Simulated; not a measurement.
# GeSiH3F3 at 2 levels of theory: results, times and hardware

GeSiH3F3 (SMILES F[SiH2][GeH]([F])[F]) has 8 atoms, and is taken here as neutral and with spin multiplicity 1. A run at the r²SCAN-D4/def2-SVP level (107 basis functions) took 1.8 s, on 2 threads of an Arm Neoverse V2. Every run below took under ten seconds.

Neighbour distances include: Ge–Si 2.38 Å, Ge–F 1.76 Å, Si–F 1.60 Å, Ge–H 1.52 Å. Single points, run with an electronic-structure code. Each one ran with 2 threads of an Arm Neoverse V2.

| Method | Basis | Energy (hartree) | HOMO–LUMO gap (eV) | Wall time | Notes |
| --- | --- | --- | --- | --- | --- |
| r²SCAN-D4 | def2-SVP (107 functions) | −2667.19551 | 5.85 | 1.8 s | no search from other starts |
| HF | STO-3G (45 functions) | −2633.26019 | – | 0.18 s |  |

No ratio is drawn from the two times, since the runs differ in settings.

The r²SCAN-D4/def2-SVP run was launched with `dft run input.yaml --threads 2 --pin off --max-ram 5220MiB --events-out events.jsonl --progress --plain --runs-dir runs`.

Each time is the wall time of a single run on a host shared with other jobs, which makes it rough. The times of the program are those of a development build of December 2026. Unless noted, its times include a search for a lower state from other starts. Results belong to these settings; their convergence is not shown here.
